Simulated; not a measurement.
# GaAlSiH5OF at 2 levels of theory: results, times and hardware

GaAlSiH5OF has 10 atoms, and is taken here with a charge of +1 and with spin multiplicity 2. A run at the HSE06/cc-pVDZ level (116 basis functions) took 4.6 s, on 4 threads of an Arm Neoverse V2.

Neighbour distances include: Ga–Si 2.40 Å, Ga–F 1.75 Å, Ga–O 1.93 Å, Al–Si 2.53 Å. Single point, computed with an electronic-structure code. Settings: 6-31G (81 functions); restricted open-shell; no search from other starts. PBE-D4 took 3.1 s on 4 threads of an Arm Neoverse V2. Result: energy −2633.42022 hartree.

Another geometry was used too. Neighbour distances include: Ga–Si 2.50 Å, Ga–Al 2.88 Å, Ga–F 1.89 Å, Ga–O 1.58 Å. The geometry need not be a minimum. Single point, run with an electronic-structure code. Settings: cc-pVDZ (116 functions); unrestricted. HSE06 took 4.6 s on 4 threads of an Arm Neoverse V2. Result: energy −2633.82410 hartree.

The HSE06/cc-pVDZ run was launched with `dft run in.yaml --threads 4 --pin off --events-out ev --progress --plain --max-ram 10444MiB`.

Each time is the wall time of a single run on a shared host, where other jobs can slow it. The times of the program are those of a development build of December 2026. Unless noted, its times include a search for a lower state from other starts. The results hold for the settings shown, and need not be converged.
